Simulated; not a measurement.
# The cost of calculations on BSi3H9S

BSi3H9S (SMILES B[Si]([SiH3])([SiH3])S) has 14 atoms, and is taken here as neutral and with spin multiplicity 1. A run at the CCSD(T)/def2-SVP level (131 basis functions) needed 7.8 s, on 2 threads of an Intel Xeon 6975P-C (Granite Rapids). Every run below took under a minute.

Neighbour distances include: Si–S 2.18 Å, Si–Si 2.36 Å, B–Si 1.99 Å, S–H 1.35 Å. Single points, computed with an electronic-structure code. Each run used 2 threads of an Intel Xeon 6975P-C (Granite Rapids).

| Method | Basis | Energy (hartree) | Correlation energy (hartree) | Wall time | Notes |
| --- | --- | --- | --- | --- | --- |
| MP2 | def2-TZVPP (325 functions) | −1294.95333 | −0.65543 | 10 s | 21 frozen orbitals |
| CCSD(T) | def2-SVP (131 functions) | −1294.44870 | −0.62498 | 7.8 s | 21 frozen orbitals |

No ratio is drawn from the two times, since the runs differ in settings.

Another geometry was used too. Neighbour distances include: Si–S 2.22 Å, Si–Si 2.35 Å, B–Si 1.94 Å, S–H 1.32 Å. Single point, computed with an electronic-structure code. Settings: def2-SVP (131 functions); no search from other starts. r²SCAN-D4 took 1.5 s on 2 threads of an Intel Xeon 6975P-C (Granite Rapids). Result: energy −1296.36630 hartree, HOMO–LUMO gap 2.53 eV.

The CCSD(T)/def2-SVP run was launched with `dft run input.yaml --threads 2 --pin off --max-ram 5220MiB --events-out events.jsonl --progress --plain --runs-dir runs`.

Each time is the wall time of a single run on a shared host, where other jobs can slow it. The program was a development build of December 2026, and later builds may differ in speed. Unless noted, its times include a search for a lower state from other starts. The results hold for the settings shown, and need not be converged.
